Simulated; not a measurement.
# The cost of calculations on C7H9

C7H9 (SMILES C=C[C+]1C=CCC1) has 16 atoms, and is taken here with a charge of +1 and with spin multiplicity 1. A run at the CCSD(T)/def2-SVP level (143 basis functions) needed 25 s, on 4 threads of an Arm Neoverse V1. Every run below took under a minute.

Neighbour distances: C–C 1.36 to 1.54 Å, C–H 1.10 to 1.12 Å. Single points, computed with an electronic-structure code. Hardware for each run: 4 threads of an Arm Neoverse V1.
- MP2 (def2-TZVPP, 343 functions; 7 frozen orbitals): 8.7 s; energy −271.23511 hartree, correlation energy −1.09530 hartree
- CCSD(T) (def2-SVP, 143 functions; 7 frozen orbitals): 25 s; energy −270.85608 hartree, correlation energy −1.01104 hartree

No cost ratio is given, since the runs differ in settings.

Another geometry was used too. Neighbour distances: C–C 1.35 to 1.53 Å, C–H 1.07 to 1.10 Å. Single point, computed with an electronic-structure code. Settings: def2-SVP (143 functions); no search from other starts. r²SCAN-D4 took 1.8 s on 4 threads of an Arm Neoverse V1. Result: energy −271.49300 hartree.

The CCSD(T)/def2-SVP run was launched with `dft run input.yaml --threads 4 --pin off --max-ram 7830MiB --events-out events.jsonl --progress --plain --runs-dir runs`.

Each time is the wall time of a single run on a host shared with other jobs, which makes it rough. The program was a development build of December 2026, and later builds may differ in speed. Unless noted, its times include a search for a lower state from other starts. The results hold for the settings shown, and need not be converged.
